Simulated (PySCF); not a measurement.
# Timings for CH4S2: RPA@PBE and G₀W₀@PBE0

The system is CH4S2 in a periodic box. A run at the G₀W₀@PBE0 level (7 atoms, 1×1×1 k mesh) took 28 s in PySCF, on 2 threads of an Intel Xeon at 2.7 GHz, building on an earlier run. Every run below took under a minute.

Cell: 7 atoms, edges of 13.000, 13.000 and 12.000 Å, angles of 90°. Single points, computed with PySCF 2.14.0. Settings: Gaussian basis pob-tzvp-rev2 (all-electron); a 1×1×1 k mesh; no spin polarisation; integrals read from an earlier run. Each one ran with 2 threads of an Intel Xeon at 2.7 GHz.

| Method | Gap (eV) | Correlation energy (eV/atom) | Wall time | Notes |
| --- | --- | --- | --- | --- |
| RPA@PBE | – | −1.930 | 33 s | 11 frozen bands; time includes a second solve with a finite-size correction |
| G₀W₀@PBE0 | 11.06 | – | 28 s | 11 frozen bands |

No ratio is drawn from the two times, because of a start from an earlier run. The 11.06 eV of G₀W₀@PBE0 is a quasiparticle gap; its starting point has 6.50 eV.

The G₀W₀@PBE0 run was launched with `OMP_NUM_THREADS=2 python -u run.py > log`.

Times are wall-clock times, each measured once on a host shared with other jobs, which makes it rough. Gaps lie between the cell's highest filled and lowest empty level on the k mesh. Results belong to these settings; their convergence is not shown here.
